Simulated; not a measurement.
Timings for Si2NH4ICl: HF and r²SCAN

Si2NH4ICl (SMILES N[Si](I)[SiH2]Cl) has 9 atoms, and is taken here as neutral and with spin multiplicity 2. A run at the r²SCAN-D4/def2-SVP level (114 basis functions) took 12 s, on 2 threads of an Intel Xeon at 2.5 GHz (Skylake/Cascade Lake). Every run below took under a minute.

Neighbour distances include: Si–I 2.52 Å, Si–Cl 2.04 Å, Si–Si 2.30 Å, Si–N 1.72 Å. Single points, computed with an electronic-structure code. Settings: unrestricted. Each one ran with 2 threads of an Intel Xeon at 2.5 GHz (Skylake/Cascade Lake).

Method     Basis                     Energy (hartree)  Wall time  Notes
r²SCAN-D4  def2-SVP (114 functions)  −1393.75676       12 s       no search from other starts; core potential
HF         STO-3G (63 functions)     −7932.64065       7.0 s

No ratio is drawn from the two times, since the runs differ in settings.

The r²SCAN-D4/def2-SVP run was launched with:
    dft run input.yaml --threads 2 --pin off --max-ram 4350MiB --events-out events.jsonl --progress --plain --runs-dir runs

Times are wall-clock times, each measured once on a host shared with other jobs, which makes it rough. The program was a development build of December 2026, and later builds may differ in speed. Unless noted, its times include a search for a lower state from other starts. The results hold for the settings shown, and need not be converged.
